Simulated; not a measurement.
HgCd3S4 at 3 levels of theory: results, times and hardware

The system is a crystal of composition HgCd3S4. A run at the r²SCAN level (8 atoms, 6×6×6 k mesh) needed 82 s, on 1 thread of an Intel Xeon Platinum 8259CL (Cascade Lake), building on an earlier run. Every run below took under five minutes.

Cell: 8 atoms, space group P-43m, edges of 5.942 Å, angles of 90°, 26.23 Å³ per atom. Single points, run with an electronic-structure code. Settings: no spin polarisation. Hardware for each run: 1 thread of an Intel Xeon Platinum 8259CL (Cascade Lake).

Method  Basis        k mesh  Gap (eV)  Pressure (GPa)  Largest force (eV/Å)  Wall time  Notes
LDA     PAW, 420 eV  6×6×6   0.36      −4.9            0.013                 3.8 min    also forces, stress, bands on a path, DOS, Bader charges, populations and fields on a grid
PBE     PAW, 420 eV  2×2×2   0.60      0.1             0.001                 3.2 s      also forces and stress
r²SCAN  PAW, 500 eV  6×6×6   1.00      –               –                     82 s       started from an earlier run; also analysis of states

No ratio to PBE is drawn for r²SCAN, since the runs differ in settings.

The r²SCAN run was launched with:
    dft run input.yaml --threads 1 --pin off --max-ram 2560MiB --backend cpu --events-out ev --progress --plain --runs-dir out

Each time is the wall time of a single run on a host shared with other jobs, which makes it rough. The times of the program are those of a development build of December 2026. Gaps are read on the k mesh, which can miss the band edges. Results belong to these settings; their convergence is not shown here.
